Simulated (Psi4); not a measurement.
# The cost of calculations on PF4

PF4 has 5 atoms, and is taken here with a charge of +2 and with spin multiplicity 2. A run at the HSE06/def2-SVPD level (116 basis functions) finished in 2.5 min in Psi4, on 1 thread of an Intel Xeon Platinum 8259CL (Cascade Lake). Every run below took under five minutes.

Neighbour distances: P–F 1.50 Å. Single points, run with Psi4 1.11. Settings: unrestricted. Each run used 1 thread of an Intel Xeon Platinum 8259CL (Cascade Lake).

| Method | Basis | Energy (hartree) | Wall time | Notes |
| --- | --- | --- | --- | --- |
| HF | 3-21G (49 functions) | −733.31901 | 4.5 s |  |
| B3LYP | 6-31G* (79 functions) | −739.60690 | 42 s | Cartesian functions; also forces |
| HSE06 | def2-SVPD (116 functions) | −738.75204 | 2.5 min | also forces |

No ratio to HF/3-21G is drawn for B3LYP/6-31G* or HSE06/def2-SVPD, since the runs differ in settings.

The HSE06/def2-SVPD run was launched with `python f4p_ase.py`.

Each time is the wall time of a single run on a shared host, where other jobs can slow it. The results hold for the settings shown, and need not be converged.
